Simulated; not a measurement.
The cost of calculations on Bi

The system is a crystal of composition Bi. A run at the r²SCAN level (2 atoms, 10×18×16 k mesh) needed 91 s, on 1 thread of an Intel Xeon 6975P-C (Granite Rapids). Every run below took under five minutes.

Cell: 2 atoms, space group Pmma, edges of 6.514, 3.269 and 3.290 Å, angles of 90°, 35.04 Å³ per atom. Single points with forces, stress, bands on a path, DOS, Bader charges and populations, computed with an electronic-structure code. Settings: a 10×18×16 k mesh; no spin polarisation. Each run used 1 thread of an Intel Xeon 6975P-C (Granite Rapids).

Method  Basis        Gap (eV)  Pressure (GPa)  Largest force (eV/Å)  Wall time  Notes
PBE     PAW, 420 eV  none      0.0             0.000                 55 s       also fields on a grid
r²SCAN  PAW, 500 eV  none      −1.0            0.029                 91 s

No cost ratio is given, since the runs differ in settings.

The r²SCAN run was launched with:
    dft run input.yaml --threads 1 --pin off --max-ram 2560MiB --backend cpu --events-out ev --progress --plain --runs-dir out

Each time is the wall time of a single run on a host shared with other jobs, which makes it rough. The program was a development build of December 2026, and later builds may differ in speed. The results hold for the settings shown, and need not be converged.
